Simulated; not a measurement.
# The cost of calculations on CHBrGe

CHBrGe (SMILES [Ge]=[CH]Br) has 4 atoms, and is taken here as neutral and with spin multiplicity 3, which need not be its ground state. A run at the CCSD(T)/def2-TZVPP level (141 basis functions) took 1.9 min, on 1 thread of an Arm Neoverse V1. Every run below took under five minutes.

Neighbour distances: C–Br 1.91 Å, Ge–C 1.94 Å, C–H 1.09 Å. Single points, run with an electronic-structure code. Settings: unrestricted. Each one ran with 1 thread of an Arm Neoverse V1.
- r²SCAN-D4 (def2-SVP, 83 functions; no search from other starts): 3.9 s; energy −4689.12477 hartree
- HF (STO-3G, 42 functions): 2.0 s; energy −4634.29232 hartree

No ratio is drawn from the two times, since the runs differ in settings.

Another geometry was used too. Neighbour distances: C–Br 1.87 Å, Ge–C 1.95 Å, C–H 1.10 Å. Single point, run with an electronic-structure code. Settings: def2-TZVPP (141 functions); unrestricted. CCSD(T) (19 frozen orbitals) took 1.9 min on 1 thread of an Arm Neoverse V1. Result: energy −4686.83399 hartree, correlation energy −0.66583 hartree.

The CCSD(T)/def2-TZVPP run was launched with `dft run input.yaml --threads 1 --pin off --max-ram 2610MiB --events-out events.jsonl --progress --plain --runs-dir runs`.

Each time is the wall time of a single run on a shared host, where other jobs can slow it. The program was a development build of December 2026, and later builds may differ in speed. Unless noted, its times include a search for a lower state from other starts. Results belong to these settings; their convergence is not shown here.
